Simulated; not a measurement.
The cost of calculations on Ga5Al2

Ga5Al2 has 7 atoms, and is taken here as neutral and with spin multiplicity 2. A run at the RPA@HF/cc-pVDZ level (171 basis functions) finished in 3.1 min, on 6 threads of an Intel Xeon at 2.5 GHz. Every run below took under five minutes.

Neighbour distances: Ga–Ga 2.52 to 2.84 Å, Ga–Al 2.52 to 2.78 Å. Single points, computed with an electronic-structure code. Settings: unrestricted. Each run used 6 threads of an Intel Xeon at 2.5 GHz.

Method     Basis                      Energy (hartree)  Correlation energy (hartree)  Wall time  Notes
PBE-D4     def2-SVP (196 functions)   −10106.17887      –                             9.1 s      no search from other starts; started from an earlier run
r²SCAN-D4  def2-TZVP (314 functions)  −10109.16118      –                             58 s       no search from other starts; started from an earlier run
HF         STO-3G (108 functions)     −9983.22029       –                             53 s       no search from other starts
PBE0-D4    def2-SVP (196 functions)   −10106.38491      –                             26 s       no search from other starts; started from an earlier run
MP2        def2-SVP (196 functions)   −10099.89523      −1.22222                      33 s       55 frozen orbitals; no search from other starts; started from an earlier run
RPA@HF     cc-pVDZ (171 functions)    −10100.56402      −0.64238                      3.1 min    no frozen orbitals

No ratio to PBE-D4/def2-SVP is drawn for the higher levels, because of different settings or a start from an earlier run. ⟨S²⟩ of the unrestricted determinant reaches 5.54, against 0.75 for a pure spin state.

The RPA@HF/cc-pVDZ run was launched with:
    dft run in.yaml --threads 6 --pin off --events-out ev --progress --plain --max-ram 7833MiB

Each time is the wall time of a single run on a host shared with other jobs, which makes it rough. The program was a development build of December 2026, and later builds may differ in speed. Unless noted, its times include a search for a lower state from other starts. The results hold for the settings shown, and need not be converged.
